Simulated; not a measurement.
# How long does PBE0 take for Hf6?

Hf6 has 6 atoms, and is taken here with a charge of +1 and with spin multiplicity 2. A run at the PBE0-D4/def2-TZVP level (240 basis functions) took 2.4 min, on 4 threads of an Arm Neoverse V1. Every run below took under five minutes.

Neighbour distances: Hf–Hf 2.79 to 2.87 Å. Single points, run with an electronic-structure code. Settings: def2-TZVP (240 functions); unrestricted; no search from other starts; core potential. Each run used 4 threads of an Arm Neoverse V1.
- PBE-D4 (started from an earlier run): 19 s; energy −287.85997 hartree
- r²SCAN-D4 (started from an earlier run): 3.8 min; energy −287.77768 hartree
- PBE0-D4: 2.4 min; energy −287.57469 hartree

No ratio to PBE-D4 is drawn for r²SCAN-D4 or PBE0-D4, because of different settings or a start from an earlier run. ⟨S²⟩ of the unrestricted determinant reaches 1.09, against 0.75 for a pure spin state.

The PBE0-D4 run was launched with `dft run in.yaml --threads 4 --pin off --events-out ev --progress --plain --max-ram 4787MiB`.

Each time is the wall time of a single run on a shared host, where other jobs can slow it. The program was a development build of December 2026, and later builds may differ in speed. Results belong to these settings; their convergence is not shown here.
